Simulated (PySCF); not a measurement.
C5H7O3S at 2 levels of theory: results, times and hardware

C5H7O3S (SMILES O=S(=O)([O-])C1CC12CC2) has 16 atoms, and is taken here with a charge of −1 and with spin multiplicity 1. An NMR calculation at the PBE0/pcSseg-1 level (195 basis functions) needed 51 s in PySCF, on 1 thread of an Arm Neoverse V1. Every run below took under five minutes.

Neighbour distances: S–O 1.46 Å, C–S 1.83 Å, C–C 1.46 to 1.52 Å, C–H 1.08 to 1.09 Å. NMR calculations, run with PySCF 2.14.0 (with in-house routines). Settings: density fitting. Each one ran with 1 thread of an Arm Neoverse V1.

Method  Basis                      Mean C shielding (ppm)  Mean H shielding (ppm)  HOMO–LUMO gap (eV)  Wall time  Notes
KT2     def2-SVPD (252 functions)  177.5                   30.61                   4.22                71 s
PBE0    pcSseg-1 (195 functions)   169.5                   30.71                   6.97                51 s       also field gradients and fields on a grid

No ratio is drawn from the two times, since the runs differ in settings.

Each time is the wall time of a single run on a host shared with other jobs, which makes it rough. Results belong to these settings; their convergence is not shown here.
